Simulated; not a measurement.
# How long does CCSD(T) take for AlBSe2?

AlBSe2 has 4 atoms, and is taken here as neutral and with spin multiplicity 1. A run at the CCSD(T)/def2-TZVP level (164 basis functions) needed 1.8 min, on 2 threads of an Arm Neoverse N1. Every run below took under five minutes.

Neighbour distances: Al–Se 2.76 Å, B–Se 1.81 Å, Al–B 2.53 Å. Single points, computed with an electronic-structure code. Each one ran with 2 threads of an Arm Neoverse N1.

| Method | Basis | Energy (hartree) | Correlation energy (hartree) | HOMO–LUMO gap (eV) | Dipole (D) | Wall time | Notes |
| --- | --- | --- | --- | --- | --- | --- | --- |
| PBE0 | def2-TZVPD (194 functions) | −5069.76681 | – | 4.90 | 1.05 | 15 s | also forces |
| CCSD(T) | def2-TZVP (164 functions) | −5067.10765 | −0.73037 | – | – | 1.8 min | 24 frozen orbitals |

No ratio is drawn from the two times, since the runs differ in settings.

Another geometry was used too. Neighbour distances: Al–Se 2.71 to 2.78 Å, B–Se 1.78 Å, Al–B 2.51 Å. Single point, run with an electronic-structure code. Settings: def2-SVP (96 functions); no search from other starts. r²SCAN-D4 took 2.9 s on 2 threads of an Arm Neoverse N1. Result: energy −5069.73192 hartree.

The CCSD(T)/def2-TZVP run was launched with `dft run input.yaml --threads 2 --pin off --max-ram 4350MiB --events-out events.jsonl --progress --plain --runs-dir runs`.

Each time is the wall time of a single run on a shared host, where other jobs can slow it. The program was a development build of December 2026, and later builds may differ in speed. Unless noted, its times include a search for a lower state from other starts. The results hold for the settings shown, and need not be converged.
